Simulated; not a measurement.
# The cost of calculations on CHAlFSi

CHAlFSi (SMILES [F][Al+][CH]=[Si]) has 5 atoms, and is taken here with a charge of +1 and with spin multiplicity 3, which need not be its ground state. A run at the PBE0/def2-TZVPD level (172 basis functions) needed 1.9 min, on 1 thread of an AMD EPYC (Zen 3). Every run below took under five minutes.

Neighbour distances: Al–F 1.64 Å, Si–C 1.82 Å, Al–C 2.09 Å, C–H 1.10 Å. Single points, computed with an electronic-structure code. Settings: unrestricted. Hardware for each run: 1 thread of an AMD EPYC (Zen 3).

| Method | Basis | Energy (hartree) | Wall time | Notes |
| --- | --- | --- | --- | --- |
| r²SCAN-D4 | def2-SVP (69 functions) | −669.70744 | 9.0 s | no search from other starts |
| HF | STO-3G (29 functions) | −660.38518 | 3.3 s |  |

No cost ratio is given, since the runs differ in settings. A busy host probably lengthened the run of HF/STO-3G.

Another geometry was used too. Neighbour distances: Al–F 1.62 Å, Si–C 1.74 Å, Al–C 1.83 Å, C–H 1.11 Å. Single point, run with an electronic-structure code. Settings: def2-TZVPD (172 functions); unrestricted. PBE0 took 1.9 min on 1 thread of an AMD EPYC (Zen 3). Result: energy −669.79189 hartree.

The PBE0/def2-TZVPD run was launched with `dft run input.yaml --threads 1 --pin off --max-ram 2610MiB --events-out events.jsonl --progress --plain --runs-dir runs`.

Times are wall-clock times, each measured once on a host shared with other jobs, which makes it rough. The times of the program are those of a development build of December 2026. Unless noted, its times include a search for a lower state from other starts. The results hold for the settings shown, and need not be converged.
